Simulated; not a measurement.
# BSi3H6Cl at 3 levels of theory: results, times and hardware

BSi3H6Cl has 11 atoms, and is taken here as neutral and with spin multiplicity 1. A run at the CCSD(T)/def2-SVP level (116 basis functions) took 11 s, on 2 threads of an Intel Xeon Platinum 8259CL (Cascade Lake).

Neighbour distances include: Si–Cl 2.06 Å, Si–Si 2.28 to 2.29 Å, B–Si 2.01 to 2.40 Å, Si–H 1.48 to 1.51 Å. Single points, computed with an electronic-structure code. Each run used 2 threads of an Intel Xeon Platinum 8259CL (Cascade Lake).
- PBE0 (def2-SVPD, 167 functions; also forces): 10 s; energy −1356.16164 hartree, HOMO–LUMO gap 4.86 eV, dipole 1.64 D
- MP2 (def2-TZVPP, 283 functions; 21 frozen orbitals): 13 s; energy −1355.17672 hartree, correlation energy −0.68515 hartree
- CCSD(T) (def2-SVP, 116 functions; 21 frozen orbitals): 11 s; energy −1354.62472 hartree, correlation energy −0.62511 hartree

No ratio to PBE0/def2-SVPD is drawn for MP2/def2-TZVPP or CCSD(T)/def2-SVP, since the runs differ in settings.

The CCSD(T)/def2-SVP run was launched with `dft run input.yaml --threads 2 --pin off --max-ram 4350MiB --events-out events.jsonl --progress --plain --runs-dir runs`.

Each time is the wall time of a single run on a shared host, where other jobs can slow it. The program was a development build of December 2026, and later builds may differ in speed. Unless noted, its times include a search for a lower state from other starts. The results hold for the settings shown, and need not be converged.
